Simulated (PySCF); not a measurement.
# C6H13B at 2 levels of theory: results, times and hardware

C6H13B (SMILES BCC=C(C)CC) has 20 atoms, and is taken here as neutral and with spin multiplicity 1. An NMR calculation at the PBE0/6-311G** level (204 basis functions) took 44 s in PySCF, on 1 thread of an Arm Neoverse N1. Every run below took under a minute.

Neighbour distances: C–C 1.34 to 1.53 Å, B–C 1.56 Å, C–H 1.08 to 1.09 Å, B–H 1.17 Å. NMR calculations, run with PySCF 2.14.0 (with in-house routines). Settings: density fitting. Hardware for each run: 1 thread of an Arm Neoverse N1.

| Method | Basis | Mean C shielding (ppm) | Mean H shielding (ppm) | HOMO–LUMO gap (eV) | Wall time |
| --- | --- | --- | --- | --- | --- |
| B3LYP | pcSseg-1 (184 functions) | 117.2 | 29.32 | 5.63 | 38 s |
| PBE0 | 6-311G** (204 functions) | 126.8 | 29.47 | 6.01 | 44 s |

No cost ratio is given, since the runs differ in settings.

Each time is the wall time of a single run on a shared host, where other jobs can slow it. The results hold for the settings shown, and need not be converged.
